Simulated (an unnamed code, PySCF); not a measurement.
# How long does CCSD(T) take for C6H12O?

C6H12O (SMILES CC1CCC(O)C1) has 19 atoms, and is taken here as neutral and with spin multiplicity 1. A run at the CCSD(T)/def2-SVP level (158 basis functions) took 2.1 min in the unnamed code, on 2 threads of an Arm Neoverse V1.

Neighbour distances: C–O 1.40 Å, C–C 1.52 to 1.54 Å, O–H 0.96 Å, C–H 1.09 Å. NMR calculations, computed with PySCF 2.14.0 (with in-house routines). Settings: density fitting.

| Method | Basis | Mean C shielding (ppm) | Mean H shielding (ppm) | HOMO–LUMO gap (eV) | Notes |
| --- | --- | --- | --- | --- | --- |
| KT2 | 6-311G** (198 functions) | 148.4 | 30.33 | 6.39 | continuum solvent, dichloromethane; also field gradients |
| PBE0 | pcSseg-1 (179 functions) | 143.6 | 30.18 | 8.66 | also field gradients and fields on a grid |
| X3LYP | pcSseg-1 (179 functions) | 137.2 | 30.26 | 8.17 | also fields on a grid |

No ratio to KT2/6-311G** is drawn for PBE0/pcSseg-1 or X3LYP/pcSseg-1, since the runs differ in hardware or settings.

Another geometry was used too. Neighbour distances: C–O 1.42 Å, C–C 1.52 to 1.56 Å, O–H 0.97 Å, C–H 1.10 to 1.11 Å. Single points, run with the unnamed code. Hardware for each run: 2 threads of an Arm Neoverse V1.

| Method | Basis | Energy (hartree) | Correlation energy (hartree) | Wall time | Notes |
| --- | --- | --- | --- | --- | --- |
| MP2 | def2-TZVPP (385 functions) | −310.44915 | −1.27699 | 28 s | 7 frozen orbitals |
| CCSD(T) | def2-SVP (158 functions) | −309.97636 | −1.14854 | 2.1 min | 7 frozen orbitals |

No ratio is drawn from the two times, since the runs differ in settings.

Another geometry was used too. Neighbour distances: C–O 1.41 Å, C–C 1.52 to 1.55 Å, O–H 0.96 Å, C–H 1.09 to 1.10 Å. Single point, computed with the unnamed code. Settings: def2-SVP (158 functions); no search from other starts. r²SCAN-D4 took 5.1 s on 2 threads of an Arm Neoverse V1. Result: energy −310.67108 hartree, HOMO–LUMO gap 7.28 eV.

The CCSD(T)/def2-SVP run was launched with `dft run input.yaml --threads 2 --pin off --max-ram 5220MiB --events-out events.jsonl --progress --plain --runs-dir runs`.

Times are wall-clock times, each measured once on a host shared with other jobs, which makes it rough. The times of the unnamed code are those of a development build of December 2026. Unless noted, its times include a search for a lower state from other starts. The results hold for the settings shown, and need not be converged.
